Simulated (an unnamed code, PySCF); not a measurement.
# The cost of calculations on C4H2N2S

C4H2N2S (SMILES N#Cc1cscn1) has 9 atoms, and is taken here as neutral and with spin multiplicity 1. A run at the CCSD(T)/def2-TZVPP level (256 basis functions) needed 2.9 min in the unnamed code, on 4 threads of an Arm Neoverse V2.

Neighbour distances: C–S 1.70 to 1.72 Å, C–N 1.15 to 1.37 Å, C–C 1.37 to 1.42 Å, C–H 1.08 Å. Single points, computed with the unnamed code. Each run used 4 threads of an Arm Neoverse V2.

| Method | Basis | Energy (hartree) | Correlation energy (hartree) | HOMO–LUMO gap (eV) | Dipole (D) | Wall time | Notes |
| --- | --- | --- | --- | --- | --- | --- | --- |
| LDA | def2-TZVPP (256 functions) | −657.77558 | – | 4.23 | – | 1.6 s |  |
| BLYP-D4 | def2-TZVPP (256 functions) | −661.35864 | – | 4.21 | – | 2.2 s |  |
| B97M-V | def2-TZVPP (256 functions) | −661.29899 | – | 4.59 | – | 7.5 s |  |
| r²SCAN-D4 | def2-TZVPP (256 functions) | −661.23824 | – | 4.55 | 5.22 | 4.5 s | also forces |
| HSE06-D4 | def2-TZVPP (256 functions) | −660.94806 | – | 5.37 | – | 3.6 s |  |
| PBE0-D4 | def2-TZVPP (256 functions) | −660.96907 | – | 6.14 | – | 3.6 s |  |
| r²SCANh-D4 | def2-TZVPP (256 functions) | −661.21864 | – | 5.26 | – | 5.0 s |  |
| B2PLYP | def2-TZVPP (256 functions) | −661.07558 | – | – | – | 6.0 s | 11 frozen orbitals |
| MP2 | def2-QZVPP (472 functions) | −660.41494 | −1.24835 | – | – | 27 s | 11 frozen orbitals |
| RPA@PBE | def2-TZVPP (256 functions) | −660.87030 | −1.79691 | – | – | 5.5 s | 11 frozen orbitals |
| CCSD(T) | def2-TZVPP (256 functions) | −660.38923 | −1.24420 | – | – | 2.9 min | 11 frozen orbitals |

At the same numerical settings on the same kind of machine, B2PLYP/def2-TZVPP took about 3.8 times as long as LDA/def2-TZVPP, RPA@PBE/def2-TZVPP about 3.4 times and CCSD(T)/def2-TZVPP about 110 times. No ratio to LDA/def2-TZVPP is drawn for r²SCAN-D4/def2-TZVPP or MP2/def2-QZVPP, since the runs differ in settings.

Another geometry was used too. Neighbour distances: C–S 1.71 to 1.74 Å, C–N 1.15 to 1.36 Å, C–C 1.37 to 1.41 Å, C–H 1.07 Å. Single points, computed with PySCF 2.14.0. Settings: def2-SVP (112 functions).

| Method | Energy (hartree) | Correlation energy (hartree) | HOMO–LUMO gap (eV) | Dipole (D) | Notes |
| --- | --- | --- | --- | --- | --- |
| PBE | −660.49314 | – | 4.23 | 4.75 |  |
| r²SCAN | −660.79440 | – | 4.54 | 4.88 |  |
| HF | −658.70245 | – | 11.93 | 5.29 | also forces |
| PBE0 | −660.52690 | – | 6.15 | 4.92 |  |
| CCSD(T) | −659.72146 | −1.01901 | – | – | 11 frozen orbitals |

The CCSD(T)/def2-TZVPP run was launched with `dft run in.yaml --threads 4 --pin off --events-out ev --progress --plain --max-ram 10444MiB`.

Times are wall-clock times, each measured once on a host shared with other jobs, which makes it rough. The unnamed code was a development build of December 2026, and later builds may differ in speed. Unless noted, its times include a search for a lower state from other starts. Results belong to these settings; their convergence is not shown here.
